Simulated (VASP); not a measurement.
How long does r²SCAN take for NaPt?

The system is a crystal of composition NaPt. A relaxation of cell and atoms at the r²SCAN level (2 atoms, 24×24×12 k mesh) finished in 29 min in VASP, with 1 MPI rank on an AMD EPYC (Zen 5).

Starting cell: 2 atoms, space group P-6m2, edges of 2.851, 2.851 and 4.890 Å, angles of 90°, 90° and 120°, 17.21 Å³ per atom. Relaxations of cell and atoms, computed with VASP 6.6.1. Settings: no spin polarisation.

Method  Basis                    k mesh    Relaxed volume (Å³/atom)  Gap (eV)  Wall time  Hardware
LDA     PAW (Na_pv, Pt), 500 eV  9×9×4     15.86                     none      14 s       1 MPI rank, Intel Xeon
PBEsol  PAW (Na_pv, Pt), 600 eV  8×8×4     16.46                     none      17 s       1 MPI rank, Intel Xeon 6975P-C (Granite Rapids)
r²SCAN  PAW (Na_pv, Pt), 600 eV  24×24×12  16.50                     none      29 min     1 MPI rank, AMD EPYC (Zen 5)

No ratio to LDA is drawn for r²SCAN, since the runs differ in hardware and settings. The time of r²SCAN includes a first step with PBE, which took 74 s. A busy host probably lengthened the run of PBEsol.

Each step of the r²SCAN run was launched with:
    mpirun -np 1 vasp_std > vasp.out

Times are wall-clock times, each measured once on a host shared with other jobs, which makes it rough. The results hold for the settings shown, and need not be converged.
